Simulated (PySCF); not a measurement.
# C8H16BP at 2 levels of theory: results, times and hardware

C8H16BP (SMILES [BH3-][P+](CC)(CC#C)C1CC1) has 26 atoms, and is taken here as neutral and with spin multiplicity 1. An NMR calculation at the PBE0/pcSseg-1 level (257 basis functions) needed 67 s in PySCF, on 1 thread of an Arm Neoverse V2. Every run below took under five minutes.

Neighbour distances include: C–P 1.80 to 1.85 Å, B–P 1.91 Å, C–C 1.21 to 1.52 Å, C–H 1.07 to 1.10 Å. NMR calculations, run with PySCF 2.14.0 (with in-house routines). Settings: pcSseg-1 (257 functions); density fitting. Each run used 1 thread of an Arm Neoverse V2.

| Method | Mean C shielding (ppm) | Mean H shielding (ppm) | HOMO–LUMO gap (eV) | Wall time | Notes |
| --- | --- | --- | --- | --- | --- |
| PBE0 | 156.8 | 29.96 | 8.31 | 67 s | continuum solvent, tetrahydrofuran |
| ωB97X-D | 156.8 | 30.15 | 11.84 | 86 s |  |

No ratio is drawn from the two times, since the runs differ in settings.

Each time is the wall time of a single run on a shared host, where other jobs can slow it. The results hold for the settings shown, and need not be converged.
